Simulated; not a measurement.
What PBE and HSE06 cost for Gd2O3

The system is a crystal of composition Gd2O3. A run at the HSE06 level (5 atoms, 6×6×4 k mesh) needed 3.8 min, on one NVIDIA H100 GPU and 2 threads of an AMD EPYC 7R13 (Zen 3).

Cell: 5 atoms, space group P-4m2, edges of 3.839, 3.839 and 5.637 Å, angles of 90°, 16.62 Å³ per atom. Single points with forces, stress and bands on a path, run with an electronic-structure code. Settings: spin-polarised.

Method  Basis        k mesh  Gap (eV)  Pressure (GPa)  Largest force (eV/Å)  Net moment (μB)  Wall time  Hardware                                            Notes
PBE     PAW, 420 eV  7×7×5   1.34      −0.5            0.101                 14.00            39 s       1 thread, Intel Xeon at 2.3 GHz                     also fields on a grid
r²SCAN  PAW, 500 eV  7×7×5   1.62      −2.5            0.249                 14.00            1.7 min    1 thread, Intel Xeon at 2.3 GHz                     also band characters
HSE06   PAW, 420 eV  6×6×4   2.65      −2.6            0.442                 14.00            3.8 min    1 × NVIDIA H100 + 2 threads, AMD EPYC 7R13 (Zen 3)
PBE0    PAW, 420 eV  6×6×4   3.35      −2.5            0.429                 14.00            4.9 min    1 × NVIDIA H100 + 2 threads, AMD EPYC 7R13 (Zen 3)

No ratio to PBE is drawn for r²SCAN, HSE06 or PBE0, since the runs differ in hardware or settings.

The r²SCAN run was launched with:
    dft run input.yaml --threads 1 --pin off --max-ram 3584MiB --backend cpu --events-out ev --progress --plain --runs-dir out

Each time is the wall time of a single run on a shared host, where other jobs can slow it. Other jobs may have used the GPU too. The program was a development build of December 2026, and later builds may differ in speed. With spin, its times can include a search for a lower state. Gaps are read on the k mesh, which can miss the band edges. Some runs may not have reached the lowest state. The results hold for the settings shown, and need not be converged.
